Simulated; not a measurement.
# The cost of calculations on C2LiNaO

C2LiNaO (SMILES [C]12[Li]34[O]5->[Na]13[C]254) has 5 atoms, and is taken here as neutral and with spin multiplicity 3, which need not be its ground state. A run at the r²SCAN-D4/def2-SVP level (66 basis functions) took 5.1 s, on 1 thread of an Arm Neoverse V1. Every run below took under ten seconds.

Neighbour distances include: Na–O 2.62 Å, Na–C 2.48 to 2.50 Å, C–O 1.24 Å, Na–Li 2.68 Å. Single points, computed with an electronic-structure code. Settings: unrestricted. Each one ran with 1 thread of an Arm Neoverse V1.

| Method | Basis | Energy (hartree) | Wall time | Notes |
| --- | --- | --- | --- | --- |
| r²SCAN-D4 | def2-SVP (66 functions) | −320.84050 | 5.1 s | no search from other starts |
| HF | STO-3G (29 functions) | −315.74655 | 0.62 s |  |

No cost ratio is given, since the runs differ in settings.

The r²SCAN-D4/def2-SVP run was launched with `dft run input.yaml --threads 1 --pin off --max-ram 2610MiB --events-out events.jsonl --progress --plain --runs-dir runs`.

Times are wall-clock times, each measured once on a host shared with other jobs, which makes it rough. The times of the program are those of a development build of December 2026. Unless noted, its times include a search for a lower state from other starts. The results hold for the settings shown, and need not be converged.
